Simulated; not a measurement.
# The cost of calculations on CoSnNTe

The system is a crystal of composition CoSnNTe. A run at the r²SCAN level (8 atoms, 8×8×4 k mesh) needed 11 min, on 1 thread of an Arm Neoverse V1.

Cell: 8 atoms, space group P4/nmm, edges of 3.932, 3.932 and 10.538 Å, angles of 90°, 20.36 Å³ per atom. Single points with forces, stress and populations, computed with an electronic-structure code. Settings: an 8×8×4 k mesh; spin-polarised. Each run used 1 thread of an Arm Neoverse V1.

| Method | Basis | Gap (eV) | Pressure (GPa) | Largest force (eV/Å) | Net moment (μB) | Wall time | Notes |
| --- | --- | --- | --- | --- | --- | --- | --- |
| PBE | PAW, 420 eV | none | 0.0 | 0.008 | 0.11 | 6.5 min | also bands on a path, DOS, Bader charges and fields on a grid |
| r²SCAN | PAW, 500 eV | none | −2.2 | 0.554 | 1.02 | 11 min |  |

No ratio is drawn from the two times, since the runs differ in settings.

The r²SCAN run was launched with `dft run input.yaml --threads 1 --pin off --max-ram 2560MiB --backend cpu --events-out ev --progress --plain --runs-dir out`.

Times are wall-clock times, each measured once on a host shared with other jobs, which makes it rough. The times of the program are those of a development build of December 2026. With spin, its times can include a search for a lower state. Some runs may not have reached the lowest state. Results belong to these settings; their convergence is not shown here.
